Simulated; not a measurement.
CAlKO at 2 levels of theory: results, times and hardware

CAlKO has 4 atoms, and is taken here with a charge of +1 and with spin multiplicity 2. A run at the r²SCAN-D4/def2-SVP level (70 basis functions) needed 8.4 s, on 1 thread of an Arm Neoverse V1. Every run below took under ten seconds.

Neighbour distances: K–C 3.42 Å, Al–O 1.76 Å, C–O 1.20 Å. Single points, computed with an electronic-structure code. Settings: unrestricted. Each run used 1 thread of an Arm Neoverse V1.

Method     Basis                    Energy (hartree)  Wall time  Notes
r²SCAN-D4  def2-SVP (70 functions)  −955.06785        8.4 s      no search from other starts
HF         STO-3G (32 functions)    −943.21377        0.50 s

No cost ratio is given, since the runs differ in settings.

The r²SCAN-D4/def2-SVP run was launched with:
    dft run input.yaml --threads 1 --pin off --max-ram 2610MiB --events-out events.jsonl --progress --plain --runs-dir runs

Times are wall-clock times, each measured once on a shared host, where other jobs can slow it. The times of the program are those of a development build of December 2026. Unless noted, its times include a search for a lower state from other starts. The results hold for the settings shown, and need not be converged.
